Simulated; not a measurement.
# Timings for Ge9NH16: PBE, PBE0 and more

Ge9NH16 has 26 atoms, and is taken here with a charge of +1 and with spin multiplicity 3, which need not be its ground state. A run at the PBE0-D4/def2-TZVP level (559 basis functions) needed 17 s, on one NVIDIA H100 GPU and 2 threads of an AMD EPYC 7R13 (Zen 3). Every run below took under a minute.

Neighbour distances: Ge–Ge 2.42 to 2.43 Å, Ge–N 1.86 Å, Ge–H 1.54 to 1.55 Å, N–H 1.02 Å. Single points, run with an electronic-structure code. Settings: def2-TZVP (559 functions); unrestricted; no search from other starts; density fitting. Hardware for each run: one NVIDIA H100 GPU and 2 threads of an AMD EPYC 7R13 (Zen 3).

| Method | Energy (hartree) | Wall time | Notes |
| --- | --- | --- | --- |
| LDA | −18728.29547 | 13 s | started from an earlier run |
| PBE-D4 | −18754.36591 | 13 s | started from an earlier run |
| PBE0-D4 | −18754.85869 | 17 s |  |

No ratio to PBE-D4 is drawn for PBE0-D4, since the runs differ in settings. A busy host probably lengthened the runs of LDA, PBE-D4 and PBE0-D4.

The PBE0-D4 run was launched with `dft run in.yaml --threads 2 --pin off --events-out ev --progress --plain --max-ram 32768MiB --backend cuda --devices 0, --max-vram 18GiB`.

Each time is the wall time of a single run on a shared host, where other jobs can slow it. Other jobs may have used the GPU too. The program was a development build of December 2026, and later builds may differ in speed. The results hold for the settings shown, and need not be converged.
